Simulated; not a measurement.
# Ge10F2 at 3 levels of theory: results, times and hardware

The system is a slab of composition Ge10F2. A run at the HSE06 level (12 atoms, 6×6×1 k mesh) took 5.5 min, on 2 threads of an Intel Xeon Platinum 8488C (Sapphire Rapids). Every run below took under ten minutes.

Cell: 12 atoms, edges of 4.074, 4.074 and 31.536 Å, angles of 90°, 90° and 120°. Single points with fields on a grid, computed with an electronic-structure code. Settings: plane waves to 420 eV with PAW; no spin polarisation. Hardware for each run: 2 threads of an Intel Xeon Platinum 8488C (Sapphire Rapids).
- PBE (12×12×1 mesh; also forces): 31 s; no gap, largest force 0.007 eV/Å
- HSE06 (6×6×1 mesh): 5.5 min; gap 0.66 eV

No cost ratio is given, since the runs differ in settings.

Another structure of this composition, at the start: 12 atoms, edges of 3.998, 3.998 and 31.272 Å, angles of 90°, 90° and 120°. Relaxation of the atoms, run with an electronic-structure code. Settings: plane waves to 500 eV with PAW (an earlier set); a 9×9×1 k mesh; no spin polarisation. r²SCAN+rVV10 took 4.8 min on 2 threads of an Intel Xeon Platinum 8488C (Sapphire Rapids). Result: gap 0.51 eV.

The HSE06 run was launched with `dft run input.yaml --threads 2 --pin off --max-ram 5120MiB --backend cpu --events-out ev --progress --plain --runs-dir out`.

Times are wall-clock times, each measured once on a shared host, where other jobs can slow it. The times of the program are those of a development build of December 2026. Gaps lie between the cell's highest filled and lowest empty level on the k mesh. Results belong to these settings; their convergence is not shown here.
